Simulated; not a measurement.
# The cost of calculations on CH8AlFSi2

CH8AlFSi2 (SMILES F[CH]([AlH2])[SiH2][SiH3]) has 13 atoms, and is taken here as neutral and with spin multiplicity 1. A run at the CCSD(T)/def2-TZVPP level (300 basis functions) needed 4.1 min, on 4 threads of an Arm Neoverse V2. Every run below took under five minutes.

Neighbour distances include: Si–Si 2.35 Å, Si–C 1.89 Å, Al–C 1.98 Å, C–F 1.41 Å. Single points, computed with an electronic-structure code. Each run used 4 threads of an Arm Neoverse V2.

| Method | Basis | Energy (hartree) | Correlation energy (hartree) | HOMO–LUMO gap (eV) | Dipole (D) | Wall time | Notes |
| --- | --- | --- | --- | --- | --- | --- | --- |
| PBE-D4 | def2-TZVPP (300 functions) | −963.62661 | – | 3.84 | 1.16 | 3.1 s | also forces |
| r²SCAN-D4 | def2-TZVPP (300 functions) | −964.06842 | – | 4.40 | 1.24 | 6.5 s | also forces |
| B3LYP-D4 | def2-TZVPP (300 functions) | −964.30985 | – | 5.50 | 1.31 | 7.0 s | also forces |
| PBE0-D4 | def2-TZVPP (300 functions) | −963.71619 | – | 5.93 | – | 4.1 s |  |
| ωB97X-V | def2-TZVPP (300 functions) | −964.04332 | – | 10.14 | – | 10 s |  |
| B2PLYP | def2-TZVPP (300 functions) | −963.75820 | – | – | – | 7.0 s | 17 frozen orbitals |
| MP2 | def2-QZVPP (564 functions) | −962.63695 | −0.81297 | – | – | 30 s | 17 frozen orbitals |
| CCSD(T) | def2-TZVPP (300 functions) | −962.64164 | −0.84896 | – | – | 4.1 min | 17 frozen orbitals |

At the same numerical settings on the same kind of machine, r²SCAN-D4/def2-TZVPP took about 2.1 times as long as PBE-D4/def2-TZVPP, and B3LYP-D4/def2-TZVPP about 2.3 times. No ratio to PBE-D4/def2-TZVPP is drawn for the other higher levels, since the runs differ in settings.

The CCSD(T)/def2-TZVPP run was launched with `dft run in.yaml --threads 4 --pin off --events-out ev --progress --plain --max-ram 10444MiB`.

Times are wall-clock times, each measured once on a shared host, where other jobs can slow it. The program was a development build of December 2026, and later builds may differ in speed. Unless noted, its times include a search for a lower state from other starts. The results hold for the settings shown, and need not be converged.
